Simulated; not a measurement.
CH3BCuF at 2 levels of theory: results, times and hardware

CH3BCuF has 7 atoms, and is taken here as neutral and with spin multiplicity 1. A run at the r²SCAN-D4/def2-SVP level (88 basis functions) took 1.2 s, on 2 threads of an Intel Xeon Platinum 8488C (Sapphire Rapids). Every run below took under ten seconds.

Neighbour distances include: Cu–C 1.88 Å, B–F 1.32 Å, B–C 1.52 Å, Cu–H 1.51 Å. Single points, computed with an electronic-structure code. Hardware for each run: 2 threads of an Intel Xeon Platinum 8488C (Sapphire Rapids).

Method     Basis                    Energy (hartree)  HOMO–LUMO gap (eV)  Wall time  Notes
r²SCAN-D4  def2-SVP (88 functions)  −1804.60224       1.01                1.2 s      no search from other starts
HF         STO-3G (36 functions)    −1781.86885       –                   1.4 s

No ratio is drawn from the two times, since the runs differ in settings.

The r²SCAN-D4/def2-SVP run was launched with:
    dft run input.yaml --threads 2 --pin off --max-ram 4350MiB --events-out events.jsonl --progress --plain --runs-dir runs

Times are wall-clock times, each measured once on a host shared with other jobs, which makes it rough. The times of the program are those of a development build of December 2026. Unless noted, its times include a search for a lower state from other starts. The results hold for the settings shown, and need not be converged.
